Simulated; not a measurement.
# How long does RPA@PBE take for Pt5Sb?

Pt5Sb has 6 atoms, and is taken here with a charge of +1 and with spin multiplicity 1. A run at the RPA@PBE/def2-TZVP level (250 basis functions) finished in 33 s, on 4 threads of an Arm Neoverse V1, building on an earlier run. Every run below took under five minutes.

Neighbour distances: Pt–Pt 2.46 to 3.34 Å, Pt–Sb 2.56 to 2.68 Å. Single points, run with an electronic-structure code. Settings: def2-TZVP (250 functions); no search from other starts; core potential; started from an earlier run. Each run used 4 threads of an Arm Neoverse V1.

| Method | Energy (hartree) | Correlation energy (hartree) | HOMO–LUMO gap (eV) | Wall time | Notes |
| --- | --- | --- | --- | --- | --- |
| PBE-D4 | −837.18634 | – | 0.23 | 10 s | also forces |
| r²SCAN-D4 | −837.27388 | – | 0.39 | 21 s |  |
| LC-ωPBE | −836.87926 | – | 5.94 | 37 s |  |
| PBE0-D4 | −836.85686 | – | 1.84 | 23 s |  |
| r²SCANh-D4 | −837.10686 | – | 1.01 | 30 s |  |
| B2PLYP | −835.76237 | – | – | 32 s | 4 frozen orbitals |
| MP2 | −833.89881 | −2.77753 | – | 2.1 min | 4 frozen orbitals |
| RPA@PBE | −834.37370 | −3.44831 | – | 33 s | 4 frozen orbitals |

No ratio to PBE-D4 is drawn for the higher levels, since the runs differ in settings.

The RPA@PBE run was launched with `dft run in.yaml --threads 4 --pin off --events-out ev --progress --plain --max-ram 4787MiB`.

Each time is the wall time of a single run on a shared host, where other jobs can slow it. The times of the program are those of a development build of December 2026. The results hold for the settings shown, and need not be converged.
